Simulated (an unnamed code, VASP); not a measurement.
# LaAlH6: results and run times by method

The system is a crystal of composition LaAlH6. A run at the HSE06 level (8 atoms, 4×4×4 k mesh) took 14 s in the unnamed code, on 4 threads of an AMD EPYC 9R45 (Zen 5).

Cell: 8 atoms, space group R-3m, edges of 4.312 Å, angles of 98.3°, 9.67 Å³ per atom. Single points with forces, stress and bands on a path, computed with the unnamed code. Settings: no spin polarisation. Hardware for each run: 4 threads of an AMD EPYC 9R45 (Zen 5).

| Method | Basis | k mesh | Gap (eV) | Pressure (GPa) | Largest force (eV/Å) | Wall time | Notes |
| --- | --- | --- | --- | --- | --- | --- | --- |
| PBE | PAW, 420 eV | 6×6×6 | 2.49 | 0.7 | 0.125 | 0.54 s |  |
| r²SCAN | PAW, 500 eV | 6×6×6 | 2.95 | 0.0 | 0.002 | 0.96 s |  |
| HSE06 | PAW, 420 eV | 4×4×4 | 3.36 | −0.4 | 0.058 | 14 s | also fields on a grid |
| PBE0 | PAW, 420 eV | 4×4×4 | 4.07 | −0.3 | 0.056 | 13 s | also fields on a grid |

No ratio to PBE is drawn for r²SCAN, HSE06 or PBE0, since the runs differ in settings.

Starting cell: 8 atoms, space group R-3m, edges of 4.321 Å, angles of 98.3°, 9.74 Å³ per atom. Relaxations of cell and atoms, run with VASP 6.6.1. Settings: a 6×6×6 k mesh; no spin polarisation.

| Method | Basis | Relaxed volume (Å³/atom) | Gap (eV) |
| --- | --- | --- | --- |
| PBEsol | PAW (Al, H, La), 500 eV | 9.33 | 2.35 |
| r²SCAN | PAW (Al, H, La), 600 eV | 9.63 | 2.96 |

The HSE06 run was launched with `dft run input.yaml --threads 4 --pin off --max-ram 5529MiB --backend cpu --events-out ev --progress --plain --runs-dir out`.

Times are wall-clock times, each measured once on a host shared with other jobs, which makes it rough. The unnamed code was a development build of December 2026, and later builds may differ in speed. Gaps are read on the k mesh, which can miss the band edges. Results belong to these settings; their convergence is not shown here.
